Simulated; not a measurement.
# How long does HSE06 take for CaSiO3?

The system is a crystal of composition CaSiO3. A run at the HSE06 level (10 atoms, 4×4×4 k mesh) needed 38 s, on one NVIDIA H100 GPU and 2 threads of an AMD EPYC 7R13 (Zen 3). Every run below took under a minute.

Cell: 10 atoms, space group R-3, edges of 5.774 Å, angles of 50.4°, 10.51 Å³ per atom. Single points with forces, stress and bands on a path, run with an electronic-structure code. Settings: no spin polarisation.

| Method | Basis | k mesh | Gap (eV) | Pressure (GPa) | Largest force (eV/Å) | Wall time | Hardware | Notes |
| --- | --- | --- | --- | --- | --- | --- | --- | --- |
| PBE | PAW, 420 eV | 6×6×6 | 5.91 | 5.6 | 0.313 | 6.2 s | 2 threads, AMD EPYC 7R13 (Zen 3) |  |
| r²SCAN | PAW, 500 eV | 6×6×6 | 6.58 | 0.0 | 0.004 | 9.6 s | 2 threads, AMD EPYC 7R13 (Zen 3) | also fields on a grid |
| HSE06 | PAW, 420 eV | 4×4×4 | 7.67 | −0.7 | 0.094 | 38 s | 1 × NVIDIA H100 + 2 threads, AMD EPYC 7R13 (Zen 3) |  |
| PBE0 | PAW, 420 eV | 4×4×4 | 8.41 | −0.7 | 0.092 | 34 s | 1 × NVIDIA H100 + 2 threads, AMD EPYC 7R13 (Zen 3) |  |

No ratio to PBE is drawn for r²SCAN, HSE06 or PBE0, since the runs differ in hardware or settings.

Starting cell: 10 atoms, space group R-3, edges of 5.827 Å, angles of 50.4°, 10.83 Å³ per atom. Relaxation of cell and atoms, run with an electronic-structure code. Further output: fields on a grid. Settings: plane waves to 500 eV with PAW; a 6×6×6 k mesh; no spin polarisation. r²SCAN took 43 s on 2 threads of an AMD EPYC 7R13 (Zen 3). Result: relaxed volume 10.51 Å³/atom, gap 6.58 eV.

The r²SCAN (relaxation) run was launched with `dft run input.yaml --threads 2 --pin off --max-ram 20275MiB --backend cpu --events-out ev --progress --plain --runs-dir out`.

Times are wall-clock times, each measured once on a host shared with other jobs, which makes it rough. Other jobs may have used the GPU too. The times of the program are those of a development build of December 2026. Gaps are read on the k mesh, which can miss the band edges. The results hold for the settings shown, and need not be converged.
